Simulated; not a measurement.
# The cost of calculations on CH6B2Si

CH6B2Si (SMILES BC=[SiH]B) has 10 atoms, and is taken here as neutral and with spin multiplicity 1. A run at the r²SCAN-D4/def2-SVP level (90 basis functions) finished in 5.7 s, on 1 thread of an AMD EPYC (Zen 3). Every run below took under ten seconds.

Neighbour distances include: Si–C 1.79 Å, B–Si 1.93 Å, B–C 1.51 Å, Si–H 1.47 Å. Single points, computed with an electronic-structure code. Each run used 1 thread of an AMD EPYC (Zen 3).
- r²SCAN-D4 (def2-SVP, 90 functions; no search from other starts): 5.7 s; energy −380.54770 hartree
- HF (STO-3G, 30 functions): 0.87 s; energy −375.12670 hartree

No ratio is drawn from the two times, since the runs differ in settings.

The r²SCAN-D4/def2-SVP run was launched with `dft run input.yaml --threads 1 --pin off --max-ram 2610MiB --events-out events.jsonl --progress --plain --runs-dir runs`.

Times are wall-clock times, each measured once on a shared host, where other jobs can slow it. The program was a development build of December 2026, and later builds may differ in speed. Unless noted, its times include a search for a lower state from other starts. The results hold for the settings shown, and need not be converged.
